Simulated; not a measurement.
# CuNH3F3 at 10 levels of theory: results, times and hardware

CuNH3F3 has 8 atoms, and is taken here with a charge of −1 and with spin multiplicity 2. A run at the CCSD(T)/def2-SVPD level (147 basis functions) finished in 2.9 min, on 4 threads of an Arm Neoverse V1, building on an earlier run. Every run below took under five minutes.

Neighbour distances: Cu–F 1.84 to 1.90 Å, Cu–N 2.05 Å, N–H 1.01 to 1.02 Å. Single points, run with an electronic-structure code. Settings: unrestricted; no search from other starts. Hardware for each run: 4 threads of an Arm Neoverse V1.

| Method | Basis | Energy (hartree) | Correlation energy (hartree) | Wall time | Notes |
| --- | --- | --- | --- | --- | --- |
| LDA | def2-TZVPD (232 functions) | −1991.79616 | – | 2.3 s | started from an earlier run |
| PBE-D4 | def2-TZVPD (232 functions) | −1996.33379 | – | 4.4 s | started from an earlier run |
| B97M-V | def2-TZVPD (232 functions) | −1996.46335 | – | 17 s | started from an earlier run |
| r²SCAN-D4 | def2-TZVPD (232 functions) | −1996.76449 | – | 9.5 s | started from an earlier run |
| HF | STO-3G (41 functions) | −1969.84573 | – | 0.45 s |  |
| PBE0-D4 | def2-TZVPD (232 functions) | −1996.32525 | – | 11 s | started from an earlier run; also forces |
| B2PLYP | def2-TZVPD (232 functions) | −1996.41324 | – | 14 s | 13 frozen orbitals; started from an earlier run |
| MP2 | def2-TZVPD (232 functions) | −1995.14550 | −1.37661 | 8.0 s | 13 frozen orbitals; started from an earlier run |
| RPA@PBE | def2-TZVPD (232 functions) | −1995.68851 | −2.08734 | 10 s | 13 frozen orbitals; started from an earlier run |
| CCSD(T) | def2-SVPD (147 functions) | −1994.24734 | −1.11280 | 2.9 min | 13 frozen orbitals; started from an earlier run |

No ratio to PBE-D4/def2-TZVPD is drawn for the higher levels, because of different settings or a start from an earlier run. The highest filled level lies above zero in at least one run, where the extra charge is then held only by the finite basis. ⟨S²⟩ of the unrestricted determinant reaches 1.79, against 0.75 for a pure spin state.

The CCSD(T)/def2-SVPD run was launched with `dft run in.yaml --threads 4 --pin off --events-out ev --progress --plain --max-ram 4787MiB`.

Each time is the wall time of a single run on a host shared with other jobs, which makes it rough. The times of the program are those of a development build of December 2026. The results hold for the settings shown, and need not be converged.
